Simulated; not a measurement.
# Timings for Al48HO71: PBE, HSE06 and more

The system is a supercell of composition Al48HO71. A run at the HSE06 level (120 atoms, 1×1×1 shifted k mesh) took 96 s, on one NVIDIA H100 GPU and 4 threads of an AMD EPYC 7R13 (Zen 3). Every run below took under five minutes.

Cell: 120 atoms, edges of 9.548, 9.548 and 13.014 Å, angles of 90°, 90° and 120°, 8.56 Å³ per atom. Single points with forces, populations and analysis of states, run with an electronic-structure code. Settings: a 1×1×1 shifted k mesh; spin-polarised; symmetry off. Hardware for each run: one NVIDIA H100 GPU and 4 threads of an AMD EPYC 7R13 (Zen 3).

| Method | Basis | Gap (eV) | Largest force (eV/Å) | Net moment (μB) | Wall time |
| --- | --- | --- | --- | --- | --- |
| LDA | PAW, 420 eV | 0.77 | 0.159 | 1.00 | 5.4 s |
| PBE | PAW, 420 eV | 1.26 | 0.147 | 1.00 | 7.3 s |
| r²SCAN | PAW, 500 eV | 1.99 | 0.299 | 1.00 | 11 s |
| HSE06 | PAW, 420 eV | 2.42 | 0.263 | 1.00 | 96 s |
| PBE0 | PAW, 420 eV | 3.19 | 0.269 | 1.00 | 72 s |

No ratio to PBE is drawn for r²SCAN, HSE06 or PBE0, because of different settings or searches for a lower state. The gap is 1.16 eV wider with HSE06 than with PBE.

The HSE06 run was launched with `dft run in.yaml --threads 4 --pin off --max-ram 42750MiB --runs-dir r --events-out ev --progress --plain --backend cuda --devices 0, --max-vram 37GiB`.

Times are wall-clock times, each measured once on a host shared with other jobs, which makes it rough. Other jobs may have used the GPU too. The program was a development build of December 2026, and later builds may differ in speed. With spin, its times can include a search for a lower state. Gaps lie between the cell's highest filled and lowest empty level on the k mesh. The 1×1×1 mesh is coarse, and a denser one would cost more. The results hold for the settings shown, and need not be converged.
